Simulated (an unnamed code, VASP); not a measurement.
# How long does r²SCAN take for Rb2MoCl6?

The system is a crystal of composition Rb2MoCl6. A run at the r²SCAN level (9 atoms, 3×3×3 k mesh) needed 17 s in the unnamed code, on 1 thread of an Arm Neoverse V1.

Starting cell: 9 atoms, space group Fm-3m, edges of 7.062 Å, angles of 60°, 27.67 Å³ per atom. Relaxation of cell and atoms, run with VASP 6.6.1. Settings: plane waves to 500 eV with PAW (Cl, Mo_sv, Rb_sv); a 6×6×6 k mesh; no spin polarisation; PBE. Result: relaxed volume 29.40 Å³/atom, no gap.

Another cell: 9 atoms, space group Fm-3m, edges of 7.117 Å, angles of 60°, 28.33 Å³ per atom. Single point with forces, stress and fields on a grid, run with the unnamed code. Settings: plane waves to 500 eV with PAW; a 3×3×3 k mesh; no spin polarisation. r²SCAN took 17 s on 1 thread of an Arm Neoverse V1. Result: no gap, pressure 2.3 GPa, largest force 0.982 eV/Å.

The forces show that the atoms are well away from equilibrium.

The r²SCAN run was launched with `dft run input.yaml --threads 1 --pin off --max-ram 2560MiB --backend cpu --events-out ev --progress --plain --runs-dir out`.

Each time is the wall time of a single run on a shared host, where other jobs can slow it. The times of the unnamed code are those of a development build of December 2026. Results belong to these settings; their convergence is not shown here.
